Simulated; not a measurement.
# What PBE and CCSD(T) cost for CH3OTe

CH3OTe has 6 atoms, and is taken here with a charge of −1 and with spin multiplicity 1. A run at the CCSD(T)/def2-TZVPPD level (187 basis functions) took 2.2 min, on 2 threads of an Arm Neoverse V1.

Neighbour distances: C–Te 1.95 Å, Te–H 1.82 Å, O–H 0.96 to 1.01 Å. No bond of normal length joins CHTe and H2O, which come within 1.86 Å. Single points, run with an electronic-structure code. Settings: def2-TZVPPD (187 functions); core potential. Each run used 2 threads of an Arm Neoverse V1.
- PBE-D4: 2.5 s; energy −382.96725 hartree
- r²SCAN-D4: 5.5 s; energy −383.13672 hartree
- B3LYP-D4: 4.2 s; energy −383.19784 hartree
- PBE0-D4: 4.4 s; energy −382.97274 hartree, HOMO–LUMO gap 2.90 eV
- ωB97M-V: 14 s; energy −383.01305 hartree
- CCSD(T) (6 frozen orbitals): 2.2 min; energy −382.30688 hartree, correlation energy −0.93233 hartree

On like hardware and at like settings, r²SCAN-D4 took about 2.2 times as long as PBE-D4, ωB97M-V about 5.7 times and CCSD(T) about 53 times.

The CCSD(T) run was launched with `dft run in.yaml --threads 2 --pin off --events-out ev --progress --plain --max-ram 4352MiB`.

Times are wall-clock times, each measured once on a host shared with other jobs, which makes it rough. The times of the program are those of a development build of December 2026. Unless noted, its times include a search for a lower state from other starts. The results hold for the settings shown, and need not be converged.
